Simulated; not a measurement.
# C6H6GeO at 3 levels of theory: results, times and hardware

C6H6GeO (SMILES C#Cc1c[c]([GeH3])co1) has 14 atoms, and is taken here as neutral and with spin multiplicity 1. A run at the CCSD(T)/def2-SVP level (160 basis functions) finished in 2.1 min, on 2 threads of an Intel Xeon at 2.7 GHz. Every run below took under five minutes.

Neighbour distances include: Ge–C 1.93 Å, C–O 1.35 to 1.37 Å, C–C 1.22 to 1.43 Å, Ge–H 1.53 to 1.54 Å. Single points, computed with an electronic-structure code. Each one ran with 2 threads of an Intel Xeon at 2.7 GHz.

| Method | Basis | Energy (hartree) | Correlation energy (hartree) | Wall time | Notes |
| --- | --- | --- | --- | --- | --- |
| MP2 | def2-TZVPP (349 functions) | −2382.35985 | −1.42096 | 38 s | 16 frozen orbitals |
| CCSD(T) | def2-SVP (160 functions) | −2381.60079 | −1.26957 | 2.1 min | 16 frozen orbitals |

No cost ratio is given, since the runs differ in settings.

Another geometry was used too. Neighbour distances include: Ge–C 1.93 Å, C–O 1.34 to 1.36 Å, C–C 1.20 to 1.42 Å, Ge–H 1.49 Å. Single point, computed with an electronic-structure code. Settings: def2-SVP (160 functions); no search from other starts. r²SCAN-D4 took 5.1 s on 2 threads of an Intel Xeon at 2.7 GHz. Result: energy −2383.70402 hartree, HOMO–LUMO gap 4.19 eV.

The CCSD(T)/def2-SVP run was launched with `dft run input.yaml --threads 2 --pin off --max-ram 5220MiB --events-out events.jsonl --progress --plain --runs-dir runs`.

Times are wall-clock times, each measured once on a shared host, where other jobs can slow it. The times of the program are those of a development build of December 2026. Unless noted, its times include a search for a lower state from other starts. Results belong to these settings; their convergence is not shown here.
